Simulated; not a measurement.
# The cost of calculations on C5H3ClN2

C5H3ClN2 (SMILES C#Cc1c[nH]c(Cl)n1) has 11 atoms, and is taken here as neutral and with spin multiplicity 1. A run at the CCSD(T)/def2-SVP level (131 basis functions) finished in 12 s, on 2 threads of an AMD EPYC 9R45 (Zen 5). Every run below took under a minute.

Neighbour distances include: C–Cl 1.72 Å, C–N 1.31 to 1.39 Å, C–C 1.23 to 1.42 Å, N–H 1.02 Å. Single points, run with an electronic-structure code. Hardware for each run: 2 threads of an AMD EPYC 9R45 (Zen 5).
- MP2 (def2-TZVPP, 301 functions; 12 frozen orbitals): 5.7 s; energy −760.87777 hartree, correlation energy −1.35656 hartree
- CCSD(T) (def2-SVP, 131 functions; 12 frozen orbitals): 12 s; energy −760.20212 hartree, correlation energy −1.17649 hartree

No ratio is drawn from the two times, since the runs differ in settings.

Another geometry was used too. Neighbour distances include: C–Cl 1.70 Å, C–N 1.30 to 1.37 Å, C–C 1.20 to 1.41 Å, N–H 1.01 Å. Single point, computed with an electronic-structure code. Settings: def2-SVP (131 functions); no search from other starts. r²SCAN-D4 took 1.6 s on 2 threads of an Intel Xeon 6975P-C (Granite Rapids). Result: energy −761.39907 hartree, HOMO–LUMO gap 4.70 eV.

The CCSD(T)/def2-SVP run was launched with `dft run input.yaml --threads 2 --pin off --max-ram 5220MiB --events-out events.jsonl --progress --plain --runs-dir runs`.

Each time is the wall time of a single run on a host shared with other jobs, which makes it rough. The program was a development build of December 2026, and later builds may differ in speed. Unless noted, its times include a search for a lower state from other starts. Results belong to these settings; their convergence is not shown here.
